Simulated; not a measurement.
# Mo32CS62 at 3 levels of theory: results, times and hardware

The system is a supercell of composition Mo32CS62 with a charge of −1 per cell. A run at the HSE06 level (95 atoms, 1×1×1 shifted k mesh) took 2.0 min, on one NVIDIA H100 GPU and 4 threads of an AMD EPYC 7R13 (Zen 3), building on an earlier run. Every run below took under five minutes.

Cell: 95 atoms, edges of 12.489, 12.489 and 12.083 Å, angles of 90°, 90° and 120°, 17.18 Å³ per atom. Single points with forces, run with an electronic-structure code. Settings: spin-polarised; total moment held. Each run used one NVIDIA H100 GPU and 4 threads of an AMD EPYC 7R13 (Zen 3).

| Method | Basis | k mesh | Gap (eV) | Largest force (eV/Å) | Net moment (μB) | Wall time | Notes |
| --- | --- | --- | --- | --- | --- | --- | --- |
| PBE | PAW (an earlier set), 420 eV | 2×2×2 shifted | 0.21 | 0.048 | 1.00 | 39 s | started from an earlier run; also populations, field gradients and analysis of states |
| r²SCAN | PAW (an earlier set), 500 eV | 1×1×1 shifted | 0.41 | 0.262 | 1.00 | 8.0 s |  |
| HSE06 | PAW (an earlier set), 420 eV | 1×1×1 shifted | – | 0.572 | – | 2.0 min | started from an earlier run; also populations, field gradients and analysis of states |

No ratio to PBE is drawn for r²SCAN or HSE06, since the runs differ in settings. At one k point in this cell, the results of HSE06 may be off.

Times are wall-clock times, each measured once on a host shared with other jobs, which makes it rough. Other jobs may have used the GPU too. The program was a development build of December 2026, and later builds may differ in speed. With spin, its times can include a search for a lower state. Gaps lie between the cell's highest filled and lowest empty level on the k mesh. The results hold for the settings shown, and need not be converged.
